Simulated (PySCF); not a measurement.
# What PBE0 and B3LYP cost for C3H6NO

C3H6NO (SMILES C=[N+](C)C=O) has 11 atoms, and is taken here with a charge of +1 and with spin multiplicity 1. A run at the B3LYP-D3(BJ)/def2-TZVP level (191 basis functions) took 5.1 s in PySCF, on 1 thread of an Intel Xeon 6975P-C (Granite Rapids).

Neighbour distances: C–O 1.17 Å, C–N 1.28 to 1.49 Å, C–H 1.10 to 1.11 Å. Single points, computed with PySCF 2.14.0 (with in-house routines). Settings: def2-TZVP (191 functions); density fitting. Each one ran with 1 thread of an Intel Xeon 6975P-C (Granite Rapids).
- B3LYP-D3(BJ): 5.1 s; energy −247.72023 hartree, HOMO–LUMO gap 5.34 eV
- PBE0-D3(BJ): 5.2 s; energy −247.41994 hartree, HOMO–LUMO gap 5.85 eV

Each time is the wall time of a single run on a shared host, where other jobs can slow it. Results belong to these settings; their convergence is not shown here.
